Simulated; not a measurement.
# Timings for C2H8AlBSi: PBE and r²SCAN

C2H8AlBSi has 13 atoms, and is taken here with a charge of +1 and with spin multiplicity 2. A run at the r²SCAN-D4/aug-cc-pVTZ level (422 basis functions) needed 13 s, on 4 threads of an AMD EPYC 9R45 (Zen 5). Every run below took under a minute.

Neighbour distances include: Al–Si 2.44 Å, Si–C 1.95 Å, B–Si 2.17 Å, B–C 1.54 Å. Single points, computed with an electronic-structure code. Settings: unrestricted; density fitting. Each one ran with 4 threads of an AMD EPYC 9R45 (Zen 5).

| Method | Basis | Energy (hartree) | Wall time | Notes |
| --- | --- | --- | --- | --- |
| PBE-D3(BJ)-ATM | cc-pVTZ-DK (270 functions) | −638.14038 | 6.0 s | also forces |
| r²SCAN-D4 | aug-cc-pVTZ (422 functions) | −637.37263 | 13 s |  |

No cost ratio is given, since the runs differ in settings.

The r²SCAN-D4/aug-cc-pVTZ run was launched with `dft run in.yaml --threads 4 --pin off --events-out ev --progress --plain --max-ram 10444MiB`.

Each time is the wall time of a single run on a shared host, where other jobs can slow it. The program was a development build of December 2026, and later builds may differ in speed. Unless noted, its times include a search for a lower state from other starts. Results belong to these settings; their convergence is not shown here.
